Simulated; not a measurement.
# HgCd3Te4: results and run times by method

The system is a periodic cell of composition HgCd3Te4. A run at the HSE06 level (64 atoms, 1×1×1 shifted k mesh) needed 2.9 min, on one NVIDIA H100 GPU and 4 threads of an AMD EPYC 7R13 (Zen 3).

Cell: 64 atoms, space group P1, edges of 12.989 Å, angles of 90°, 34.24 Å³ per atom. Single point with forces, populations and analysis of states, run with an electronic-structure code. Settings: plane waves to 420 eV with PAW; a 1×1×1 shifted k mesh; no spin polarisation; symmetry off. HSE06 took 2.9 min on one NVIDIA H100 GPU and 4 threads of an AMD EPYC 7R13 (Zen 3). Result: gap 2.15 eV, largest force 0.052 eV/Å.

Starting cell: 64 atoms, space group P1, edges of 12.989 Å, angles of 90°, 34.24 Å³ per atom. Its atoms' positions may differ from those above. Relaxation of the atoms and part of the cell, run with an electronic-structure code. Further output: populations. Settings: plane waves to 420 eV with PAW; a 1×1×1 shifted k mesh; no spin polarisation; symmetry off. PBEsol took 24 s on one NVIDIA H100 GPU and 4 threads of an AMD EPYC 7R13 (Zen 3). Result: relaxed volume 34.24 Å³/atom, gap 1.34 eV.

The HSE06 run was launched with `dft run in.yaml --threads 4 --pin off --max-ram 61750MiB --runs-dir r --events-out ev --progress --plain --backend cuda --devices 0, --max-vram 37GiB`.

Times are wall-clock times, each measured once on a host shared with other jobs, which makes it rough. Other jobs may have used the GPU too. The program was a development build of December 2026, and later builds may differ in speed. Gaps are read on the k mesh, which can miss the band edges. Results belong to these settings; their convergence is not shown here.
